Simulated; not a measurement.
How long does r²SCAN take for CF2Ge?

CF2Ge has 4 atoms, and is taken here as neutral and with spin multiplicity 1. A run at the r²SCAN-D4/def2-SVP level (74 basis functions) finished in 1.9 s, on 1 thread of an Arm Neoverse V1. Every run below took under ten seconds.

Neighbour distances: Ge–F 2.04 Å, Ge–C 1.98 Å, C–F 1.46 to 1.59 Å. Single points, run with an electronic-structure code. Each one ran with 1 thread of an Arm Neoverse V1.

Method     Basis                    Energy (hartree)  Wall time  Notes
r²SCAN-D4  def2-SVP (74 functions)  −2314.07463       1.9 s      no search from other starts
HF         STO-3G (33 functions)    −2285.03311       0.20 s

No cost ratio is given, since the runs differ in settings.

The r²SCAN-D4/def2-SVP run was launched with:
    dft run input.yaml --threads 1 --pin off --max-ram 2610MiB --events-out events.jsonl --progress --plain --runs-dir runs

Times are wall-clock times, each measured once on a host shared with other jobs, which makes it rough. The program was a development build of December 2026, and later builds may differ in speed. Unless noted, its times include a search for a lower state from other starts. Results belong to these settings; their convergence is not shown here.
